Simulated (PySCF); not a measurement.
What ωB97X-D and PBE0 cost for C6H13AsO

C6H13AsO (SMILES OCC1CC[AsH]CC1) has 21 atoms, and is taken here as neutral and with spin multiplicity 1. An NMR calculation at the PBE0/pcSseg-1 level (225 basis functions) needed 1.7 min in PySCF, on 1 thread of an AMD EPYC. Every run below took under five minutes.

Neighbour distances include: C–As 1.97 Å, C–O 1.40 Å, C–C 1.52 to 1.53 Å, As–H 1.53 Å. NMR calculations, run with PySCF 2.14.0 (with in-house routines). Settings: pcSseg-1 (225 functions); density fitting. Hardware for each run: 1 thread of an AMD EPYC.

Method   Mean C shielding (ppm)  Mean H shielding (ppm)  HOMO–LUMO gap (eV)  Wall time  Notes
PBE0     147.3                   29.28                   7.85                1.7 min    continuum solvent, water
ωB97X-D  147.9                   29.58                   11.32               2.6 min

No cost ratio is given, since the runs differ in settings.

Each time is the wall time of a single run on a host shared with other jobs, which makes it rough. The results hold for the settings shown, and need not be converged.
